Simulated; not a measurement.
What PBE and PBE0 cost for TiS2

TiS2 has 3 atoms, and is taken here with a charge of +1 and with spin multiplicity 2. A run at the PBE0-D4/def2-TZVP level (119 basis functions) took 1.4 s, on 4 threads of an Intel Xeon Platinum 8375C (Ice Lake), building on an earlier run. Every run below took under ten seconds.

Neighbour distances: Ti–S 2.07 Å. Single points, computed with an electronic-structure code. Settings: def2-TZVP (119 functions); unrestricted; no search from other starts; started from an earlier run. Hardware for each run: 4 threads of an Intel Xeon Platinum 8375C (Ice Lake).

Method     Energy (hartree)  Wall time  Notes
LDA        −1640.86576       0.70 s
PBE-D4     −1645.07977       1.4 s      also forces
r²SCAN-D4  −1645.53919       2.7 s
HF         −1643.23646       1.9 s
PBE0-D4    −1645.12791       1.4 s

No ratio to PBE-D4 is drawn for r²SCAN-D4 or PBE0-D4, since the runs differ in settings. ⟨S²⟩ of the unrestricted determinant reaches 1.79, against 0.75 for a pure spin state.

The PBE0-D4 run was launched with:
    dft run in.yaml --threads 4 --pin off --events-out ev --progress --plain --max-ram 3916MiB

Each time is the wall time of a single run on a host shared with other jobs, which makes it rough. The times of the program are those of a development build of December 2026. Results belong to these settings; their convergence is not shown here.
